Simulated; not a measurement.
# The cost of calculations on Si2SbF

Si2SbF (SMILES F[Si]1=[Si]=[Sb]1) has 4 atoms, and is taken here as neutral and with spin multiplicity 1. A run at the CCSD(T)/def2-TZVPP level (165 basis functions) took 44 s, on 2 threads of an Intel Xeon at 2.7 GHz.

Neighbour distances: Si–Sb 2.38 to 2.67 Å, Si–Si 2.24 Å, Si–F 1.62 Å. Single points, run with an electronic-structure code. Settings: core potential. Each one ran with 2 threads of an Intel Xeon at 2.7 GHz.
- PBE0 (def2-TZVPD, 182 functions; also forces): 7.2 s; energy −918.84377 hartree, HOMO–LUMO gap 3.24 eV, dipole 0.87 D
- CCSD(T) (def2-TZVPP, 165 functions; 15 frozen orbitals): 44 s; energy −917.47063 hartree, correlation energy −0.83496 hartree

No cost ratio is given, since the runs differ in settings.

Another geometry was used too. Neighbour distances: Si–Sb 2.45 to 2.66 Å, Si–Si 2.26 Å, Si–F 1.66 Å. Single point, run with an electronic-structure code. Settings: def2-SVP (76 functions); no search from other starts; core potential. r²SCAN-D4 took 1.0 s on 2 threads of an Intel Xeon at 2.7 GHz. Result: energy −918.83005 hartree.

The CCSD(T)/def2-TZVPP run was launched with `dft run input.yaml --threads 2 --pin off --max-ram 4350MiB --events-out events.jsonl --progress --plain --runs-dir runs`.

Times are wall-clock times, each measured once on a host shared with other jobs, which makes it rough. The program was a development build of December 2026, and later builds may differ in speed. Unless noted, its times include a search for a lower state from other starts. Results belong to these settings; their convergence is not shown here.
